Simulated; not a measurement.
# The cost of calculations on C2H6BiBr

C2H6BiBr has 10 atoms, and is taken here as neutral and with spin multiplicity 3, which need not be its ground state. A run at the PBE0-D4/def2-TZVP level (196 basis functions) took 6.5 s, on 4 threads of an Arm Neoverse V2. Every run below took under ten seconds.

Neighbour distances: Bi–Br 2.64 Å, C–Bi 2.27 Å, C–H 1.10 Å. Single points, run with an electronic-structure code. Settings: def2-TZVP (196 functions); unrestricted; no search from other starts; core potential. Hardware for each run: 4 threads of an Arm Neoverse V2.

| Method | Energy (hartree) | Wall time | Notes |
| --- | --- | --- | --- |
| PBE-D4 | −2868.09402 | 3.6 s | started from an earlier run |
| r²SCAN-D4 | −2868.59388 | 8.0 s | started from an earlier run |
| PBE0-D4 | −2868.16390 | 6.5 s |  |

No ratio to PBE-D4 is drawn for r²SCAN-D4 or PBE0-D4, because of different settings or a start from an earlier run.

The PBE0-D4 run was launched with `dft run in.yaml --threads 4 --pin off --events-out ev --progress --plain --max-ram 3916MiB`.

Each time is the wall time of a single run on a shared host, where other jobs can slow it. The program was a development build of December 2026, and later builds may differ in speed. The results hold for the settings shown, and need not be converged.
